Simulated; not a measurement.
# How long does HSE06 take for Sr31CoO32?

The system is a supercell of composition Sr31CoO32 with a charge of −1 per cell. A run at the HSE06 level (64 atoms, 1×1×1 shifted k mesh) finished in 24 s, on one NVIDIA GB200 GPU and 8 threads of an Arm Neoverse V2.

Cell: 64 atoms, edges of 10.245 Å, angles of 90°, 16.80 Å³ per atom. Single point with forces, populations and analysis of states, run with an electronic-structure code. Settings: plane waves to 420 eV with PAW; a 1×1×1 shifted k mesh; no spin polarisation; symmetry off. HSE06 took 24 s on one NVIDIA GB200 GPU and 8 threads of an Arm Neoverse V2. Result: gap 2.93 eV, largest force 0.603 eV/Å.

The forces show that the atoms are well away from equilibrium.

Starting cell: 64 atoms, edges of 10.245 Å, angles of 90°, 16.80 Å³ per atom. Its atoms' positions may differ from those above. Relaxation of the atoms, computed with an electronic-structure code. Further output: populations. Settings: plane waves to 420 eV with PAW; a 1×1×1 shifted k mesh; spin-polarised; symmetry off. PBEsol took 13 s on one NVIDIA GB200 GPU and 8 threads of an Arm Neoverse V2. Result: gap 1.01 eV, net moment 2.00 μB.

The HSE06 run was launched with `dft run in.yaml --threads 8 --pin off --max-ram 118750MiB --runs-dir r --events-out ev --progress --plain --backend cuda --devices 0, --max-vram 170GiB`.

Each time is the wall time of a single run on a host shared with other jobs, which makes it rough. Other jobs may have used the GPU too. The program was a development build of December 2026, and later builds may differ in speed. With spin, its times can include a search for a lower state. Gaps lie between the cell's highest filled and lowest empty level on the k mesh. The results hold for the settings shown, and need not be converged.
